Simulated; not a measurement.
# What LDA and CCSD(T) cost for ZrI2Cl2

ZrI2Cl2 (SMILES [Cl][Zr]([Cl])([I])[I]) has 5 atoms, and is taken here as neutral and with spin multiplicity 1. A run at the CCSD(T)/def2-TZVPP level (240 basis functions) finished in 10 min, on 4 threads of an Arm Neoverse V1.

Neighbour distances: Zr–I 2.68 Å, Zr–Cl 2.31 Å. Single points, computed with an electronic-structure code. Settings: core potential. Hardware for each run: 4 threads of an Arm Neoverse V1.

| Method | Basis | Energy (hartree) | Correlation energy (hartree) | HOMO–LUMO gap (eV) | Dipole (D) | Wall time | Notes |
| --- | --- | --- | --- | --- | --- | --- | --- |
| LDA | def2-TZVPP (240 functions) | −1559.31214 | – | 3.40 | – | 1.8 s |  |
| BLYP-D4 | def2-TZVPP (240 functions) | −1563.08670 | – | 3.40 | – | 3.7 s |  |
| B97M-V | def2-TZVPP (240 functions) | −1562.95809 | – | 3.89 | – | 15 s |  |
| r²SCAN-D4 | def2-TZVPP (240 functions) | −1563.41813 | – | 3.83 | 0.43 | 8.5 s | also forces |
| HSE06-D4 | def2-TZVPP (240 functions) | −1562.91386 | – | 4.45 | – | 6.5 s |  |
| LC-ωPBE | def2-TZVPP (240 functions) | −1563.02957 | – | 9.67 | – | 4.4 s |  |
| PBE0-D4 | def2-TZVPP (240 functions) | −1562.93308 | – | 5.20 | – | 6.0 s |  |
| B2PLYP | def2-TZVPP (240 functions) | −1562.53999 | – | – | – | 11 s | 18 frozen orbitals |
| MP2 | def2-QZVPP (385 functions) | −1561.38188 | −2.15043 | – | – | 19 s | 18 frozen orbitals |
| RPA@PBE | def2-TZVPP (240 functions) | −1561.46451 | −2.34231 | – | – | 11 s | 18 frozen orbitals |
| CCSD(T) | def2-TZVPP (240 functions) | −1560.93360 | −1.73418 | – | – | 10 min | 18 frozen orbitals |

On like hardware and at like settings, B2PLYP/def2-TZVPP took about 5.8 times as long as LDA/def2-TZVPP, RPA@PBE/def2-TZVPP about 5.8 times and CCSD(T)/def2-TZVPP about 340 times. No ratio to LDA/def2-TZVPP is drawn for r²SCAN-D4/def2-TZVPP or MP2/def2-QZVPP, since the runs differ in settings.

The CCSD(T)/def2-TZVPP run was launched with `dft run in.yaml --threads 4 --pin off --events-out ev --progress --plain --max-ram 11315MiB`.

Each time is the wall time of a single run on a host shared with other jobs, which makes it rough. The times of the program are those of a development build of December 2026. Unless noted, its times include a search for a lower state from other starts. The results hold for the settings shown, and need not be converged.
